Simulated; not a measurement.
# How long does CCSD(T) take for CHCl2F2Si?

CHCl2F2Si (SMILES F[SiH](F)[C+](Cl)Cl) has 7 atoms, and is taken here with a charge of +1 and with spin multiplicity 1. A run at the CCSD(T)/def2-SVP level (101 basis functions) finished in 18 s, on 1 thread of an Arm Neoverse V2. Every run below took under a minute.

Neighbour distances: C–Cl 1.65 to 1.66 Å, Si–F 1.58 Å, Si–C 1.98 Å, Si–H 1.46 Å. Single points, computed with an electronic-structure code. Each one ran with 1 thread of an Arm Neoverse V2.

| Method | Basis | Energy (hartree) | Correlation energy (hartree) | Wall time | Notes |
| --- | --- | --- | --- | --- | --- |
| MP2 | def2-TZVPP (233 functions) | −1446.32493 | −1.12566 | 13 s | 18 frozen orbitals |
| CCSD(T) | def2-SVP (101 functions) | −1445.36725 | −0.91394 | 18 s | 18 frozen orbitals |

No cost ratio is given, since the runs differ in settings.

Another geometry was used too. Neighbour distances: C–Cl 1.64 Å, Si–F 1.57 Å, Si–C 2.01 Å, Si–H 1.43 Å. Single point, run with an electronic-structure code. Settings: def2-SVP (101 functions); no search from other starts. r²SCAN-D4 took 3.6 s on 1 thread of an Arm Neoverse V2. Result: energy −1447.29059 hartree, HOMO–LUMO gap 3.14 eV.

The CCSD(T)/def2-SVP run was launched with `dft run input.yaml --threads 1 --pin off --max-ram 2610MiB --events-out events.jsonl --progress --plain --runs-dir runs`.

Each time is the wall time of a single run on a host shared with other jobs, which makes it rough. The times of the program are those of a development build of December 2026. Unless noted, its times include a search for a lower state from other starts. The results hold for the settings shown, and need not be converged.
